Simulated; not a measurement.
# What PBEsol and HSE06 cost for Pb5Sn3O16

The system is a periodic cell of composition Pb5Sn3O16. A run at the HSE06 level (72 atoms, 1×1×1 k mesh) took 18 s, on one NVIDIA GB200 GPU and 8 threads of an Arm Neoverse V2. Every run below took under a minute.

Cell: 72 atoms, space group P1, edges of 9.798, 9.844 and 9.995 Å, angles of 90°, 13.39 Å³ per atom. Single point with forces, populations and analysis of states, computed with an electronic-structure code. Settings: plane waves to 420 eV with PAW; a 1×1×1 k mesh; no spin polarisation. HSE06 took 18 s on one NVIDIA GB200 GPU and 8 threads of an Arm Neoverse V2. Result: gap 0.87 eV, largest force 0.268 eV/Å.

Starting cell: 72 atoms, space group P1, edges of 9.821, 9.821 and 10.004 Å, angles of 90°, 13.40 Å³ per atom. Relaxation of the atoms and part of the cell, run with an electronic-structure code. Further output: populations. Settings: plane waves to 420 eV with PAW; a 1×1×1 shifted k mesh; no spin polarisation; symmetry off. PBEsol took 6.1 s on one NVIDIA GB200 GPU and 8 threads of an Arm Neoverse V2. Result: relaxed volume 13.39 Å³/atom, gap 0.81 eV.

The HSE06 run was launched with `dft run in.yaml --threads 8 --pin off --max-ram 118750MiB --runs-dir r --events-out ev --progress --plain --backend cuda --devices 0, --max-vram 170GiB`.

Each time is the wall time of a single run on a shared host, where other jobs can slow it. Other jobs may have used the GPU too. The times of the program are those of a development build of December 2026. Gaps are read on the k mesh, which can miss the band edges. Results belong to these settings; their convergence is not shown here.
